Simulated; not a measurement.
Timings for K2Te: PBE, CCSD(T) and more

K2Te has 3 atoms, and is taken here as neutral and with spin multiplicity 3, which need not be its ground state. A run at the CCSD(T)/def2-TZVPP level (116 basis functions) finished in 12 s, on 4 threads of an Arm Neoverse V1, building on an earlier run. Every run below took under a minute.

Neighbour distances: K–Te 3.40 Å, K–K 4.15 Å. Single points, computed with an electronic-structure code. Settings: unrestricted; no search from other starts; core potential; started from an earlier run. Hardware for each run: 4 threads of an Arm Neoverse V1.

Method      Basis                       Energy (hartree)  Correlation energy (hartree)  Wall time  Notes
LDA         def2-TZVP (116 functions)   −1464.04683       –                             1.4 s
PBE-D4      def2-TZVP (116 functions)   −1467.46762       –                             2.6 s
r²SCAN-D4   def2-TZVP (116 functions)   −1467.94261       –                             7.5 s
r²SCAN0-D4  def2-TZVP (116 functions)   −1467.92167       –                             12 s
r²SCANh-D4  def2-TZVP (116 functions)   −1467.93411       –                             7.5 s
ωB97M-V     def2-TZVP (116 functions)   −1467.82769       –                             19 s
MP2         def2-TZVP (116 functions)   −1466.14356       −0.75889                      1.6 s      14 frozen orbitals
RPA@PBE     def2-TZVP (116 functions)   −1466.42786       −1.06658                      3.9 s      14 frozen orbitals
CCSD(T)     def2-TZVPP (116 functions)  −1466.16139       −0.77672                      12 s       14 frozen orbitals

No ratio to PBE-D4/def2-TZVP is drawn for the higher levels, because of different settings or a start from an earlier run.

The CCSD(T)/def2-TZVPP run was launched with:
    dft run in.yaml --threads 4 --pin off --events-out ev --progress --plain --max-ram 3916MiB

Times are wall-clock times, each measured once on a host shared with other jobs, which makes it rough. The program was a development build of December 2026, and later builds may differ in speed. The results hold for the settings shown, and need not be converged.
